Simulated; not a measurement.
How long does B3LYP take for Si2H8O3?

Si2H8O3 has 13 atoms, and is taken here as neutral and with spin multiplicity 1. A geometry optimisation at the B3LYP-D4/def2-SVP level (118 basis functions) finished in 46 s, on 4 threads of an Arm Neoverse V2.

Neighbour distances at the start: Si–O 1.65 to 1.66 Å, Si–H 1.44 to 1.49 Å, O–H 0.96 Å. No bond of normal length joins SiH4O3 and SiH4, which come within 1.93 Å. Geometry optimisation, run with an electronic-structure code. Settings: def2-SVP (118 functions). CAM-B3LYP took 2.4 min on 4 threads of an Arm Neoverse N1. Result: energy −809.16088 hartree, dipole 1.53 D.

Neighbour distances at the start: Si–O 1.66 Å, Si–H 1.47 to 1.49 Å, O–H 0.96 to 0.97 Å. No bond of normal length joins SiH4O3 and SiH4, which come within 1.88 Å. Geometry optimisation, run with an electronic-structure code. Settings: def2-SVP (118 functions). B3LYP-D4 took 46 s on 4 threads of an Arm Neoverse V2. Result: energy −809.28413 hartree, dipole 1.78 D.

The B3LYP-D4 run was launched with:
    dft run input.yaml --threads 4 --pin off --max-ram 5120MiB --backend cpu --events-out ev --progress --plain --runs-dir out

Each time is the wall time of a single run on a host shared with other jobs, which makes it rough. The program was a development build of December 2026, and later builds may differ in speed. Unless noted, its times include a search for a lower state from other starts. The results hold for the settings shown, and need not be converged.
